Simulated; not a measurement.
# What LDA and r²SCAN cost for SnGe31

The system is a supercell of composition SnGe31. A relaxation of cell and atoms at the r²SCAN level (32 atoms, 3×3×3 shifted k mesh) needed 3.5 min, on 8 threads of an Intel Xeon at 2.5 GHz (Skylake/Cascade Lake). Every run below took under five minutes.

Starting cell: 32 atoms, edges of 9.873 Å, angles of 109.5°, 23.15 Å³ per atom. Relaxations of cell and atoms, computed with an electronic-structure code. Settings: a 3×3×3 shifted k mesh; no spin polarisation.

| Method | Basis | Relaxed volume (Å³/atom) | Gap (eV) | Wall time | Hardware |
| --- | --- | --- | --- | --- | --- |
| LDA | PAW, 420 eV | 22.53 | 0.49 | 57 s | 8 threads, Intel Xeon Platinum 8259CL (Cascade Lake) |
| r²SCAN | PAW, 500 eV | 23.20 | 0.81 | 3.5 min | 8 threads, Intel Xeon at 2.5 GHz (Skylake/Cascade Lake) |

No cost ratio is given, since the runs differ in hardware and settings.

The r²SCAN run was launched with `dft run input.yaml --threads 8 --pin off --max-ram 12288MiB --backend cpu --events-out ev --progress --plain --runs-dir out`.

Times are wall-clock times, each measured once on a shared host, where other jobs can slow it. The times of the program are those of a development build of December 2026. Gaps lie between the cell's highest filled and lowest empty level on the k mesh. Results belong to these settings; their convergence is not shown here.
